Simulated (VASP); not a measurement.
# Mo3In3Te at 2 levels of theory: results, times and hardware

The system is a crystal of composition Mo3In3Te. A run at the r²SCAN level (7 atoms, 6×6×6 k mesh) finished in 14 min in VASP, with 1 MPI rank on an Intel Xeon.

Cell: 7 atoms, space group R-3m, edges of 6.299 Å, angles of 53°, 21.08 Å³ per atom. Single points with forces and stress, run with VASP 6.6.1. Settings: a 6×6×6 k mesh; no spin polarisation.

| Method | Basis | Gap (eV) | Pressure (GPa) | Largest force (eV/Å) | Wall time | Hardware | Notes |
| --- | --- | --- | --- | --- | --- | --- | --- |
| PBE | PAW (In_d, Mo_sv, Te), 500 eV | none | 0.1 | 0.012 | 8.9 min | 1 MPI rank, AMD EPYC (Zen 3) |  |
| r²SCAN | PAW (In_d, Mo_sv, Te), 550 eV | none | −1.5 | 0.103 | 14 min | 1 MPI rank, Intel Xeon | also fields on a grid |

No ratio is drawn from the two times, since the runs differ in hardware and settings. The time of r²SCAN includes a first step with PBE, which took 4.1 min.

Each step of the r²SCAN run was launched with `mpirun -np 1 vasp_std > vasp.out`.

Each time is the wall time of a single run on a host shared with other jobs, which makes it rough. The results hold for the settings shown, and need not be converged.
